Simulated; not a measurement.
# What HF and r²SCAN cost for CIOZn

CIOZn has 4 atoms, and is taken here as neutral and with spin multiplicity 2. A run at the r²SCAN-D4/def2-SVP level (85 basis functions) finished in 6.0 s, on 1 thread of an Arm Neoverse V1. Every run below took under a minute.

Neighbour distances: Zn–I 2.65 Å, Zn–O 2.25 Å, C–O 1.14 Å. Single points, run with an electronic-structure code. Settings: unrestricted. Each one ran with 1 thread of an Arm Neoverse V1.

| Method | Basis | Energy (hartree) | Wall time | Notes |
| --- | --- | --- | --- | --- |
| r²SCAN-D4 | def2-SVP (85 functions) | −2190.10848 | 6.0 s | no search from other starts; core potential |
| HF | STO-3G (55 functions) | −8719.41393 | 16 s |  |

No cost ratio is given, since the runs differ in settings. ⟨S²⟩ of the unrestricted determinant reaches 1.76, against 0.75 for a pure spin state.

The r²SCAN-D4/def2-SVP run was launched with `dft run input.yaml --threads 1 --pin off --max-ram 2610MiB --events-out events.jsonl --progress --plain --runs-dir runs`.

Times are wall-clock times, each measured once on a host shared with other jobs, which makes it rough. The times of the program are those of a development build of December 2026. Unless noted, its times include a search for a lower state from other starts. The results hold for the settings shown, and need not be converged.
